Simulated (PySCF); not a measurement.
How long does TPSSh take for GdH2S2?

GdH2S2 has 5 atoms, and is taken here with a charge of +1 and with spin multiplicity 1. A run at the TPSSh level (79 basis functions) finished in 7.4 s in PySCF, on 2 threads of an Intel Xeon at 2.8 GHz (Skylake/Cascade Lake), building on an earlier run. Every run below took under ten seconds.

Neighbour distances: Gd–S 2.52 Å, S–H 1.37 Å. Single points with forces, run with PySCF 2.14.0. Settings: Gd lcecp-1-SVP with ECP53, S def2-SVP, H def2-SVP (79 functions); density fitting; 7 f electrons in the core, outside the multiplicity; started from an earlier run. Each one ran with 2 threads of an Intel Xeon at 2.8 GHz (Skylake/Cascade Lake).

Method  Energy (hartree)  HOMO–LUMO gap (eV)  Wall time
revPBE  −832.97592        2.94                5.5 s
r²SCAN  −833.04348        3.55                7.7 s
HF      −831.30710        9.31                2.2 s
TPSSh   −833.11593        3.84                7.4 s

No ratio to revPBE is drawn for r²SCAN or TPSSh, because of a start from an earlier run.

The TPSSh run was launched with:
    OMP_NUM_THREADS=2 python run.py

Times are wall-clock times, each measured once on a host shared with other jobs, which makes it rough. Results belong to these settings; their convergence is not shown here.
